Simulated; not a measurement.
Be2Te2 at 8 levels of theory: results, times and hardware

Be2Te2 has 4 atoms, and is taken here with a charge of +1 and with spin multiplicity 4, which need not be its ground state. A run at the RPA@PBE/def2-TZVP level (138 basis functions) needed 4.6 s, on 4 threads of an Arm Neoverse V1, building on an earlier run.

Neighbour distances: Be–Te 2.38 Å. Single points, run with an electronic-structure code. Settings: def2-TZVP (138 functions); unrestricted; no search from other starts; core potential; started from an earlier run. Each run used 4 threads of an Arm Neoverse V1.

Method     Energy (hartree)  Correlation energy (hartree)  Wall time  Notes
PBE-D4     −565.19316        –                             3.1 s
B97M-V     −565.28264        –                             10 s
r²SCAN-D4  −565.45854        –                             12 s
HSE06-D4   −565.23340        –                             3.0 s
PBE0-D4    −565.23883        –                             3.0 s
ωB97M-V    −565.18482        –                             28 s
MP2        −564.03183        −0.97764                      3.9 s      8 frozen orbitals
RPA@PBE    −564.35731        −1.33847                      4.6 s      8 frozen orbitals

No ratio to PBE-D4 is drawn for the higher levels, because of a start from an earlier run.

The RPA@PBE run was launched with:
    dft run in.yaml --threads 4 --pin off --events-out ev --progress --plain --max-ram 3916MiB

Times are wall-clock times, each measured once on a shared host, where other jobs can slow it. The times of the program are those of a development build of December 2026. Results belong to these settings; their convergence is not shown here.
